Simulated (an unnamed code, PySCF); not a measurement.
# The cost of calculations on C3H13NSi2

C3H13NSi2 (SMILES CC(C)N([SiH3])[SiH3]) has 19 atoms, and is taken here as neutral and with spin multiplicity 1. An NMR calculation at the PBE0/pcSseg-1 level (181 basis functions) needed 31 s in PySCF, on 1 thread of an Arm Neoverse V1.

Neighbour distances include: Si–N 1.73 to 1.74 Å, C–N 1.46 Å, C–C 1.53 Å, Si–H 1.46 to 1.47 Å. NMR calculations, run with PySCF 2.14.0 (with in-house routines). Settings: pcSseg-1 (181 functions); density fitting. Hardware for each run: 1 thread of an Arm Neoverse V1.

| Method | Mean C shielding (ppm) | Mean H shielding (ppm) | HOMO–LUMO gap (eV) | Wall time | Notes |
| --- | --- | --- | --- | --- | --- |
| PBE | 148.2 | 28.53 | 5.05 | 38 s |  |
| PBE0 | 153.6 | 28.72 | 7.20 | 31 s | also field gradients |

No ratio is drawn from the two times, since the runs differ in settings.

Neighbour distances include: Si–N 1.73 to 1.74 Å, C–N 1.46 Å, C–C 1.53 Å, Si–H 1.46 to 1.47 Å. Single point, run with the unnamed code. Settings: def2-SVP (157 functions); no search from other starts; r²SCAN-D4. Result: energy −755.42785 hartree.

The r²SCAN-D4/def2-SVP run was launched with `dft run input.yaml --threads 4 --pin off --max-ram 7830MiB --events-out events.jsonl --progress --plain --runs-dir runs`.

Each time is the wall time of a single run on a host shared with other jobs, which makes it rough. The unnamed code was a development build of December 2026. The results hold for the settings shown, and need not be converged.
